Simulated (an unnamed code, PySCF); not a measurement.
# C3H7FSi at 10 levels of theory: results, times and hardware

C3H7FSi (SMILES C[SiH]1CC1F) has 12 atoms, and is taken here as neutral and with spin multiplicity 1. A run at the CCSD(T)/def2-TZVPP level (264 basis functions) took 2.5 min in the unnamed code, on 4 threads of an Arm Neoverse V2.

Neighbour distances include: Si–C 1.86 Å, C–F 1.38 Å, C–C 1.53 Å, Si–H 1.48 Å. Single points, run with the unnamed code. Each run used 4 threads of an Arm Neoverse V2.

| Method | Basis | Energy (hartree) | Correlation energy (hartree) | HOMO–LUMO gap (eV) | Dipole (D) | Wall time | Notes |
| --- | --- | --- | --- | --- | --- | --- | --- |
| PBE-D4 | def2-TZVPP (264 functions) | −507.52407 | – | 5.25 | 1.62 | 2.1 s | also forces |
| r²SCAN-D4 | def2-TZVPP (264 functions) | −507.78617 | – | 5.81 | 1.72 | 4.1 s | also forces |
| PBE0-D4 | def2-TZVPP (264 functions) | −507.56939 | – | 7.32 | – | 2.5 s |  |
| ωB97M-V | def2-TZVPP (264 functions) | −507.81320 | – | 11.13 | 1.89 | 9.5 s | also forces |
| ωB97X-V | def2-TZVPP (264 functions) | −507.81285 | – | 11.60 | – | 6.5 s |  |
| B2PLYP | def2-TZVPP (264 functions) | −507.63485 | – | – | – | 4.4 s | 9 frozen orbitals |
| MP2 | def2-QZVPP (508 functions) | −507.06687 | −0.94831 | – | – | 21 s | 9 frozen orbitals |
| CCSD(T) | def2-TZVPP (264 functions) | −507.06193 | −0.96219 | – | – | 2.5 min | 9 frozen orbitals |

On like hardware and at like settings, r²SCAN-D4/def2-TZVPP took about 2.0 times as long as PBE-D4/def2-TZVPP, and ωB97M-V/def2-TZVPP about 4.5 times. No ratio to PBE-D4/def2-TZVPP is drawn for the other higher levels, since the runs differ in settings.

Another geometry was used too. Neighbour distances include: Si–C 1.89 to 1.90 Å, C–F 1.38 Å, C–C 1.53 Å, Si–H 1.45 Å. NMR calculations, computed with PySCF 2.14.0 (with in-house routines). Settings: pcSseg-1 (127 functions); density fitting. Hardware for each run: 1 thread of an Arm Neoverse V1.

| Method | Mean C shielding (ppm) | Mean H shielding (ppm) | HOMO–LUMO gap (eV) | Notes |
| --- | --- | --- | --- | --- |
| BP86 | 153.8 | 30.08 | 5.33 | also field gradients |
| PBE0 | 160.6 | 30.12 | 7.37 |  |

The CCSD(T)/def2-TZVPP run was launched with `dft run in.yaml --threads 4 --pin off --events-out ev --progress --plain --max-ram 10444MiB`.

Times are wall-clock times, each measured once on a shared host, where other jobs can slow it. The unnamed code was a development build of December 2026, and later builds may differ in speed. Unless noted, its times include a search for a lower state from other starts. The results hold for the settings shown, and need not be converged.
